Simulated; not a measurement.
# What PBE and CCSD(T) cost for CH7ClO2Si2

CH7ClO2Si2 (SMILES C[SiH](O)[SiH](O)Cl) has 13 atoms, and is taken here as neutral and with spin multiplicity 1. A run at the CCSD(T)/def2-TZVPP level (317 basis functions) finished in 3.8 s, on one NVIDIA H100 GPU and 2 threads of an AMD EPYC 7R13 (Zen 3). Every run below took under ten seconds.

Neighbour distances include: Si–Cl 2.08 Å, Si–Si 2.35 Å, Si–O 1.64 to 1.66 Å, Si–C 1.87 Å. Single points, run with an electronic-structure code. Hardware for each run: one NVIDIA H100 GPU and 2 threads of an AMD EPYC 7R13 (Zen 3).

| Method | Basis | Energy (hartree) | Correlation energy (hartree) | HOMO–LUMO gap (eV) | Dipole (D) | Wall time | Notes |
| --- | --- | --- | --- | --- | --- | --- | --- |
| PBE-D4 | def2-TZVPP (317 functions) | −1231.53512 | – | 5.24 | 2.87 | 2.6 s | also forces |
| r²SCAN-D4 | def2-TZVPP (317 functions) | −1232.05724 | – | 5.84 | 2.97 | 2.4 s | also forces |
| PBE0-D4 | def2-TZVPP (317 functions) | −1231.63797 | – | 7.30 | – | 2.0 s |  |
| ωB97M-V | def2-TZVPP (317 functions) | −1232.09866 | – | 11.01 | 3.02 | 3.3 s | also forces |
| ωB97X-V | def2-TZVPP (317 functions) | −1232.01270 | – | 11.57 | – | 2.3 s |  |
| B2PLYP | def2-TZVPP (317 functions) | −1231.72789 | – | – | – | 2.7 s | 18 frozen orbitals |
| MP2 | def2-QZVPP (591 functions) | −1230.54101 | −1.17697 | – | – | 3.2 s | 18 frozen orbitals |
| CCSD(T) | def2-TZVPP (317 functions) | −1230.51022 | −1.18661 | – | – | 3.8 s | 18 frozen orbitals |

No ratio to PBE-D4/def2-TZVPP is drawn for the higher levels, because of different settings or a GPU on a shared host.

The CCSD(T)/def2-TZVPP run was launched with `dft run in.yaml --threads 2 --pin off --events-out ev --progress --plain --max-ram 31744MiB --backend cuda --devices 0, --max-vram 18GiB`.

Times are wall-clock times, each measured once on a host shared with other jobs, which makes it rough. Other jobs may have used the GPU too. The times of the program are those of a development build of December 2026. Unless noted, its times include a search for a lower state from other starts. The results hold for the settings shown, and need not be converged.
